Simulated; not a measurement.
# Timings for CH3CuOSn: HF and r²SCAN

CH3CuOSn has 7 atoms, and is taken here as neutral and with spin multiplicity 1. A run at the r²SCAN-D4/def2-SVP level (100 basis functions) finished in 1.8 s, on 2 threads of an Arm Neoverse V2. Every run below took under ten seconds.

Neighbour distances include: Cu–Sn 2.72 Å, Sn–O 2.34 Å, Cu–C 1.91 Å, C–O 1.25 Å. Single points, run with an electronic-structure code. Each run used 2 threads of an Arm Neoverse V2.

| Method | Basis | Energy (hartree) | Wall time | Notes |
| --- | --- | --- | --- | --- |
| r²SCAN-D4 | def2-SVP (100 functions) | −1969.59354 | 1.8 s | no search from other starts; core potential |
| HF | STO-3G (58 functions) | −7696.52783 | 5.1 s |  |

No ratio is drawn from the two times, since the runs differ in settings.

The r²SCAN-D4/def2-SVP run was launched with `dft run input.yaml --threads 2 --pin off --max-ram 4350MiB --events-out events.jsonl --progress --plain --runs-dir runs`.

Each time is the wall time of a single run on a host shared with other jobs, which makes it rough. The program was a development build of December 2026, and later builds may differ in speed. Unless noted, its times include a search for a lower state from other starts. The results hold for the settings shown, and need not be converged.
